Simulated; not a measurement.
# What PBE and PBE0 cost for Ga3As2

Ga3As2 has 5 atoms, and is taken here as neutral and with spin multiplicity 2. A run at the PBE0-D4/def2-TZVP level (240 basis functions) needed 20 s, on 4 threads of an Arm Neoverse V2. Every run below took under a minute.

Neighbour distances: As–As 2.31 Å, Ga–As 2.55 to 2.88 Å, Ga–Ga 2.90 Å. Single points, run with an electronic-structure code. Settings: def2-TZVP (240 functions); unrestricted; no search from other starts. Each run used 4 threads of an Arm Neoverse V2.
- PBE-D4 (started from an earlier run): 7.5 s; energy −10244.88010 hartree
- r²SCAN-D4 (started from an earlier run): 20 s; energy −10246.33828 hartree
- PBE0-D4: 20 s; energy −10245.09990 hartree

No ratio to PBE-D4 is drawn for r²SCAN-D4 or PBE0-D4, because of different settings or a start from an earlier run.

The PBE0-D4 run was launched with `dft run in.yaml --threads 4 --pin off --events-out ev --progress --plain --max-ram 4787MiB`.

Each time is the wall time of a single run on a host shared with other jobs, which makes it rough. The times of the program are those of a development build of December 2026. Results belong to these settings; their convergence is not shown here.
